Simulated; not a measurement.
# How long does RPA@PBE take for K8?

K8 has 8 atoms, and is taken here as neutral and with spin multiplicity 1. A run at the RPA@PBE/def2-TZVP level (264 basis functions) took 37 s, on 4 threads of an Arm Neoverse N1, building on an earlier run. Every run below took under five minutes.

Neighbour distances: K–K 4.30 to 4.64 Å. Single points, run with an electronic-structure code. Settings: no search from other starts. Each run used 4 threads of an Arm Neoverse N1.

| Method | Basis | Energy (hartree) | Correlation energy (hartree) | HOMO–LUMO gap (eV) | Wall time | Notes |
| --- | --- | --- | --- | --- | --- | --- |
| PBE | def2-TZVP (264 functions) | −4797.68939 | – | 0.72 | 17 s | started from an earlier run |
| r²SCAN | def2-TZVP (264 functions) | −4799.10514 | – | 0.77 | 47 s | started from an earlier run |
| HF | 6-31G (216 functions) | −4792.96338 | – | 3.16 | 22 s |  |
| B3LYP | 6-31G (216 functions) | −4799.24741 | – | 1.28 | 33 s |  |
| PBE0 | def2-TZVP (264 functions) | −4798.06117 | – | 1.39 | 43 s | started from an earlier run; also forces |
| r²SCAN0 | def2-TZVP (264 functions) | −4799.12029 | – | 1.40 | 61 s | started from an earlier run |
| PBE-QIDH | def2-TZVP (264 functions) | −4797.26803 | – | – | 56 s | 40 frozen orbitals; started from an earlier run |
| MP2 | def2-TZVP (264 functions) | −4794.64000 | −1.40873 | – | 42 s | 40 frozen orbitals; started from an earlier run |
| RPA@PBE | def2-TZVP (264 functions) | −4795.37279 | −2.17937 | – | 37 s | 40 frozen orbitals; started from an earlier run |

With matching settings and hardware, B3LYP/6-31G took about 1.5 times as long as HF/6-31G. No ratio to HF/6-31G is drawn for the other higher levels, since the runs differ in settings.

The RPA@PBE/def2-TZVP run was launched with `dft run in.yaml --threads 4 --pin off --events-out ev --progress --plain --max-ram 8704MiB`.

Each time is the wall time of a single run on a shared host, where other jobs can slow it. The times of the program are those of a development build of December 2026. The results hold for the settings shown, and need not be converged.
